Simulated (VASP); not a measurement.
# How long does r²SCAN take for AlAs4?

The system is a crystal of composition AlAs4. A run at the r²SCAN level (10 atoms, 8×8×4 k mesh) needed 24 min in VASP, with 1 MPI rank on an Intel Xeon.

Cell: 10 atoms, space group Ccce, edges of 5.843, 5.843 and 9.141 Å, angles of 90°, 90° and 131.6°, 23.33 Å³ per atom. Single points with forces and stress, computed with VASP 6.6.1. Settings: an 8×8×4 k mesh; no spin polarisation.

| Method | Basis | Gap (eV) | Pressure (GPa) | Largest force (eV/Å) | Wall time | Hardware |
| --- | --- | --- | --- | --- | --- | --- |
| PBE | PAW (Al, As), 520 eV | none | 0.2 | 0.043 | 7.0 min | 1 MPI rank, AMD EPYC 9R45 (Zen 5) |
| r²SCAN | PAW (Al, As), 550 eV | none | −1.5 | 0.340 | 24 min | 1 MPI rank, Intel Xeon |

No ratio is drawn from the two times, since the runs differ in hardware and settings. The time of r²SCAN includes a first step with PBE, which took 7.1 min.

Each step of the r²SCAN run was launched with `mpirun -np 1 vasp_std > vasp.out`.

Each time is the wall time of a single run on a host shared with other jobs, which makes it rough. Results belong to these settings; their convergence is not shown here.
